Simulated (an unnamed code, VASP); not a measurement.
# The cost of calculations on AgSb2

The system is a crystal of composition AgSb2. A relaxation of cell and atoms at the r²SCAN level (3 atoms, 10×10×10 k mesh) finished in 8.2 min in VASP, with 1 MPI rank on an Intel Xeon 6975P-C (Granite Rapids).

Starting cell: 3 atoms, space group Fm-3m, edges of 4.906 Å, angles of 60°, 27.83 Å³ per atom. Relaxation of cell and atoms, run with VASP 6.6.1. Settings: plane waves to 550 eV with PAW (Ag, Sb); a 10×10×10 k mesh; no spin polarisation. r²SCAN took 8.2 min with 1 MPI rank on an Intel Xeon 6975P-C (Granite Rapids). Result: relaxed volume 26.66 Å³/atom, no gap.

The time of r²SCAN includes a first relaxation with PBE, which took 1.9 min.

Starting cell: 3 atoms, space group Fm-3m, edges of 4.861 Å, angles of 60°, 27.08 Å³ per atom. Relaxation of cell and atoms, run with the unnamed code. Settings: plane waves to 420 eV with PAW; a 10×10×10 k mesh; no spin polarisation; PBEsol. Result: relaxed volume 25.82 Å³/atom, no gap.

Each step of the r²SCAN run was launched with `mpirun -np 1 vasp_std > vasp.out`.

Times are wall-clock times, each measured once on a shared host, where other jobs can slow it. The unnamed code was a development build of December 2026. The results hold for the settings shown, and need not be converged.
